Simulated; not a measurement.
# What PBE and HSE06 cost for C2H3F3S

C2H3F3S (SMILES FC(F)(F)CS) has 9 atoms, and is taken here as neutral and with spin multiplicity 3, which need not be its ground state. A run at the HSE06-D4/def2-mTZVP level (126 basis functions) needed 4.6 s, on 4 threads of an AMD EPYC 7B13 (Zen 3).

Neighbour distances include: C–S 1.81 Å, C–F 1.34 Å, C–C 1.51 Å, S–H 1.34 Å. Single point, run with an electronic-structure code. Settings: def2-mTZVP (126 functions); restricted open-shell; scalar-relativistic. HSE06-D4 took 4.6 s on 4 threads of an AMD EPYC 7B13 (Zen 3). Result: energy −776.41563 hartree.

Another geometry was used too. Neighbour distances include: C–S 1.75 Å, C–F 1.13 to 1.47 Å, C–C 1.40 Å, S–H 1.45 Å. No bond of normal length joins C2H2F3S and H, which come within 1.45 Å. The geometry need not be a minimum. Single point with forces, computed with an electronic-structure code. Settings: aug-pcseg-2 (349 functions); unrestricted. PBE took 57 s on 4 threads of an AMD EPYC 7B13 (Zen 3). Result: energy −775.02312 hartree, dipole 2.11 D.

The HSE06-D4/def2-mTZVP run was launched with `dft run in.yaml --threads 4 --pin off --events-out ev --progress --plain --max-ram 10444MiB`.

Times are wall-clock times, each measured once on a shared host, where other jobs can slow it. The program was a development build of December 2026, and later builds may differ in speed. Unless noted, its times include a search for a lower state from other starts. Results belong to these settings; their convergence is not shown here.
